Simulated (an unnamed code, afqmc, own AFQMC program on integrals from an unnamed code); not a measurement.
Timings for NbOF2: PBE and more

NbOF2 has 4 atoms, and is taken here as neutral and with spin multiplicity 2.

Neighbour distances: Nb–F 1.87 Å, Nb–O 1.69 Å. Single points, computed with the unnamed code. Settings: unrestricted; core potential.

Method   Basis                       Energy (hartree)  Correlation energy (hartree)  Wall time  Hardware                                           Notes
PBE      def2-TZVP (133 functions)   −331.95711        –                             4.4 s      1 thread, AMD EPYC 7R13 (Zen 3)
r²SCAN   def2-TZVP (133 functions)   −332.10754        –                             8.5 s      1 thread, AMD EPYC 7R13 (Zen 3)
B3LYP    def2-TZVP (133 functions)   −332.20489        –                             6.5 s      1 thread, AMD EPYC 7R13 (Zen 3)
PBE0     def2-TZVP (133 functions)   −331.89896        –                             5.5 s      1 thread, AMD EPYC 7R13 (Zen 3)
ωB97M-V  def2-TZVP (133 functions)   −332.02488        –                             24 s       1 thread, AMD EPYC 7R13 (Zen 3)
B2PLYP   def2-TZVP (133 functions)   −331.87358        –                             11 s       1 thread, AMD EPYC 7R13 (Zen 3)                    7 frozen orbitals
CCSD(T)  def2-TZVPP (149 functions)  −331.33476        −0.92807                      17 s       1 × NVIDIA H100 + 1 thread, AMD EPYC 7R13 (Zen 3)  7 frozen orbitals
CCSD(T)  def2-QZVPP (252 functions)  −331.42310        −0.99997                      27 s       1 × NVIDIA H100 + 1 thread, AMD EPYC 7R13 (Zen 3)  7 frozen orbitals

No ratio to PBE/def2-TZVP is drawn for the higher levels, because of different hardware or settings or searches for a lower state.

The geometry is the same as above. Single point, computed with afqmc (an in-house AFQMC program). Settings: def2-TZVP (133 functions); unrestricted; 25 correlated electrons; integrals made beforehand. AFQMC/CISD (phaseless, with the CISD trial state; statistical error 0.80 millihartree) result: energy −331.31470 hartree.

Neighbour distances at the start: Nb–F 1.99 to 2.00 Å, Nb–O 1.86 Å. Geometry optimisation, computed with the unnamed code. Settings: def2-SVP (73 functions); unrestricted; core potential. PBE0 took 23 s on one NVIDIA H100 GPU and 1 thread of an AMD EPYC 7R13 (Zen 3). Result: energy −331.54970 hartree, dipole 1.71 D.

The AFQMC/CISD/def2-TZVP run was launched with:
    afqmc ham --method phaseless --trial cisd --walkers 500 --populations 10 --least-time 60 --time-step 0.005 --steps-per-block 50 --equilibration-blocks 40 --max-blocks 4000 --target-error 0.0003 --factor-cut 1e-05 --start spin_pure --seed 9648 --release-times 0.24,0.48,0.8,1.2 --release-step 0.04 --release-every 5 --taylor-order 6

Times are wall-clock times, each measured once on a host shared with other jobs, which makes it rough. Other jobs may have used the GPU too. The times of the unnamed code are those of a development build of December 2026. Unless noted, its times include a search for a lower state from other starts. Results belong to these settings; their convergence is not shown here.
